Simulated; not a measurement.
# What PBE and PBE0 cost for Li12F12

Li12F12 has 24 atoms, and is taken here with a charge of +1 and with spin multiplicity 2. A run at the PBE0-D4/def2-SVP level (276 basis functions) took 53 s, on 4 threads of an Arm Neoverse V2. Every run below took under a minute.

Neighbour distances: Li–F 1.75 to 1.80 Å, Li–Li 2.45 to 3.05 Å. Single points, run with an electronic-structure code. Settings: def2-SVP (276 functions); unrestricted; no search from other starts. Each run used 4 threads of an Arm Neoverse V2.

| Method | Energy (hartree) | Wall time | Notes |
| --- | --- | --- | --- |
| PBE-D4 | −1287.38547 | 41 s | started from an earlier run |
| PBE0-D4 | −1287.38634 | 53 s |  |

No ratio is drawn from the two times, since the runs differ in settings.

The PBE0-D4 run was launched with `dft run in.yaml --threads 4 --pin off --events-out ev --progress --plain --max-ram 6963MiB`.

Each time is the wall time of a single run on a host shared with other jobs, which makes it rough. The times of the program are those of a development build of December 2026. The results hold for the settings shown, and need not be converged.
